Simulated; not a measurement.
# What PBE and CCSD(T) cost for C2H5F2NSi

C2H5F2NSi has 11 atoms, and is taken here as neutral and with spin multiplicity 1. A run at the CCSD(T)/def2-TZVPP level (267 basis functions) finished in 5.0 min, on 4 threads of an Arm Neoverse V1. Every run below took under ten minutes.

Neighbour distances include: Si–F 1.59 Å, Si–N 1.68 Å, Si–C 1.85 to 2.32 Å, C–N 1.47 Å. Single points, computed with an electronic-structure code. Each one ran with 4 threads of an Arm Neoverse V1.

| Method | Basis | Energy (hartree) | Correlation energy (hartree) | HOMO–LUMO gap (eV) | Dipole (D) | Wall time | Notes |
| --- | --- | --- | --- | --- | --- | --- | --- |
| PBE-D4 | def2-TZVPP (267 functions) | −622.95820 | – | 6.25 | 2.56 | 2.9 s | also forces |
| r²SCAN-D4 | def2-TZVPP (267 functions) | −623.28240 | – | 7.26 | 2.57 | 6.0 s | also forces |
| B3LYP-D4 | def2-TZVPP (267 functions) | −623.49867 | – | 7.91 | 2.62 | 5.5 s | also forces |
| PBE0-D4 | def2-TZVPP (267 functions) | −623.00155 | – | 8.50 | – | 3.5 s |  |
| ωB97X-V | def2-TZVPP (267 functions) | −623.31335 | – | 12.83 | – | 9.0 s |  |
| B2PLYP | def2-TZVPP (267 functions) | −623.12760 | – | – | – | 6.5 s | 10 frozen orbitals |
| MP2 | def2-QZVPP (505 functions) | −622.49720 | −1.24894 | – | – | 28 s | 10 frozen orbitals |
| CCSD(T) | def2-TZVPP (267 functions) | −622.44595 | −1.22311 | – | – | 5.0 min | 10 frozen orbitals |

On like hardware and at like settings, r²SCAN-D4/def2-TZVPP took about 2.1 times as long as PBE-D4/def2-TZVPP, and B3LYP-D4/def2-TZVPP about 1.9 times. No ratio to PBE-D4/def2-TZVPP is drawn for the other higher levels, since the runs differ in settings.

The CCSD(T)/def2-TZVPP run was launched with `dft run in.yaml --threads 4 --pin off --events-out ev --progress --plain --max-ram 10444MiB`.

Times are wall-clock times, each measured once on a host shared with other jobs, which makes it rough. The program was a development build of December 2026, and later builds may differ in speed. Unless noted, its times include a search for a lower state from other starts. Results belong to these settings; their convergence is not shown here.
